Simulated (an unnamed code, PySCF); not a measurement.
# What KT2 and PBE0 cost for C4H11PS

C4H11PS (SMILES CC(C)C[PH2]=S) has 17 atoms, and is taken here as neutral and with spin multiplicity 1. An NMR calculation at the PBE0/pcSseg-1 level (171 basis functions) took 19 s in PySCF, on 1 thread of an Arm Neoverse V2.

Neighbour distances include: P–S 1.94 Å, C–P 1.83 Å, C–C 1.52 to 1.53 Å, P–H 1.43 Å. NMR calculations, computed with PySCF 2.14.0 (with in-house routines). Settings: pcSseg-1 (171 functions); density fitting. Each run used 1 thread of an Arm Neoverse V2.

| Method | Mean C shielding (ppm) | Mean H shielding (ppm) | HOMO–LUMO gap (eV) | Wall time | Notes |
| --- | --- | --- | --- | --- | --- |
| KT2 | 155.2 | 28.84 | 4.98 | 28 s |  |
| PBE0 | 158.2 | 28.96 | 7.57 | 19 s | continuum solvent, water |

No cost ratio is given, since the runs differ in settings.

Another geometry was used too. Neighbour distances include: P–S 1.92 Å, C–P 1.84 Å, C–C 1.52 to 1.53 Å, P–H 1.40 Å. Single point, computed with the unnamed code. Settings: def2-SVP (147 functions); no search from other starts. r²SCAN-D4 result: energy −898.10730 hartree.

The r²SCAN-D4/def2-SVP run was launched with `dft run input.yaml --threads 4 --pin off --max-ram 7830MiB --events-out events.jsonl --progress --plain --runs-dir runs`.

Each time is the wall time of a single run on a host shared with other jobs, which makes it rough. Results belong to these settings; their convergence is not shown here.
